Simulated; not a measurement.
Timings for CS2Si: HF and r²SCAN

CS2Si (SMILES [Si][C]([S])[S]) has 4 atoms, and is taken here as neutral and with spin multiplicity 3, which need not be its ground state. A run at the r²SCAN-D4/def2-SVP level (68 basis functions) finished in 3.9 s, on 1 thread of an Arm Neoverse V2. Every run below took under ten seconds.

Neighbour distances: C–S 1.71 Å, Si–C 1.84 Å. Single points, computed with an electronic-structure code. Settings: unrestricted. Hardware for each run: 1 thread of an Arm Neoverse V2.

Method     Basis                    Energy (hartree)  Wall time  Notes
r²SCAN-D4  def2-SVP (68 functions)  −1123.40012       3.9 s      no search from other starts
HF         STO-3G (32 functions)    −1109.24089       2.4 s

No ratio is drawn from the two times, since the runs differ in settings. ⟨S²⟩ of the unrestricted determinant reaches 2.41, against 2.00 for a pure spin state.

The r²SCAN-D4/def2-SVP run was launched with:
    dft run input.yaml --threads 1 --pin off --max-ram 2610MiB --events-out events.jsonl --progress --plain --runs-dir runs

Times are wall-clock times, each measured once on a host shared with other jobs, which makes it rough. The program was a development build of December 2026, and later builds may differ in speed. Unless noted, its times include a search for a lower state from other starts. Results belong to these settings; their convergence is not shown here.
